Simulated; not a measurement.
How long does PBE0 take for C5H4FNO2?

C5H4FNO2 (SMILES Nc1ccc(F)c(=O)o1) has 13 atoms, and is taken here as neutral and with spin multiplicity 3, which need not be its ground state. A run at the PBE0/def2-SVPD level (221 basis functions) took 9.9 s, on 4 threads of an Arm Neoverse V2. Every run below took under a minute.

Neighbour distances include: C–F 1.34 Å, C–O 1.20 to 1.42 Å, C–N 1.36 Å, C–C 1.36 to 1.45 Å. Single point, run with an electronic-structure code. Settings: def2-SVPD (221 functions); unrestricted. PBE0 took 9.9 s on 4 threads of an Arm Neoverse V2. Result: energy −497.00324 hartree.

Another geometry was used too. Neighbour distances include: C–F 1.35 Å, C–O 1.20 to 1.40 Å, C–N 1.36 Å, C–C 1.36 to 1.44 Å. Single point, computed with an electronic-structure code. Settings: def2-SVP (146 functions); unrestricted; no search from other starts. r²SCAN-D4 took 4.5 s on 4 threads of an Arm Neoverse V2. Result: energy −497.25465 hartree.

The PBE0/def2-SVPD run was launched with:
    dft run input.yaml --threads 4 --pin off --max-ram 7830MiB --events-out events.jsonl --progress --plain --runs-dir runs

Each time is the wall time of a single run on a shared host, where other jobs can slow it. The program was a development build of December 2026, and later builds may differ in speed. Unless noted, its times include a search for a lower state from other starts. The results hold for the settings shown, and need not be converged.
